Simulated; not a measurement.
# How long does CCSD(T) take for C3H9ClOSi2?

C3H9ClOSi2 (SMILES C=C(C)[SiH](Cl)O[SiH3]) has 16 atoms, and is taken here as neutral and with spin multiplicity 1. A run at the CCSD(T)/def2-SVP level (155 basis functions) needed 55 s, on 4 threads of an Arm Neoverse N1.

Neighbour distances include: Si–Cl 2.09 Å, Si–O 1.65 to 1.67 Å, Si–C 1.86 Å, C–C 1.35 to 1.50 Å. Single points, run with an electronic-structure code. Each one ran with 4 threads of an Arm Neoverse N1.

| Method | Basis | Energy (hartree) | Correlation energy (hartree) | Wall time | Notes |
| --- | --- | --- | --- | --- | --- |
| MP2 | def2-TZVPP (376 functions) | −1232.49261 | −1.16379 | 21 s | 19 frozen orbitals |
| CCSD(T) | def2-SVP (155 functions) | −1231.75660 | −1.02393 | 55 s | 19 frozen orbitals |

No ratio is drawn from the two times, since the runs differ in settings.

Another geometry was used too. Neighbour distances include: Si–Cl 2.01 Å, Si–O 1.62 to 1.63 Å, Si–C 1.89 Å, C–C 1.33 to 1.50 Å. Single point, run with an electronic-structure code. Settings: def2-SVP (155 functions); no search from other starts. r²SCAN-D4 took 3.9 s on 4 threads of an Arm Neoverse N1. Result: energy −1233.58904 hartree.

The CCSD(T)/def2-SVP run was launched with `dft run input.yaml --threads 4 --pin off --max-ram 7830MiB --events-out events.jsonl --progress --plain --runs-dir runs`.

Times are wall-clock times, each measured once on a shared host, where other jobs can slow it. The program was a development build of December 2026, and later builds may differ in speed. Unless noted, its times include a search for a lower state from other starts. Results belong to these settings; their convergence is not shown here.
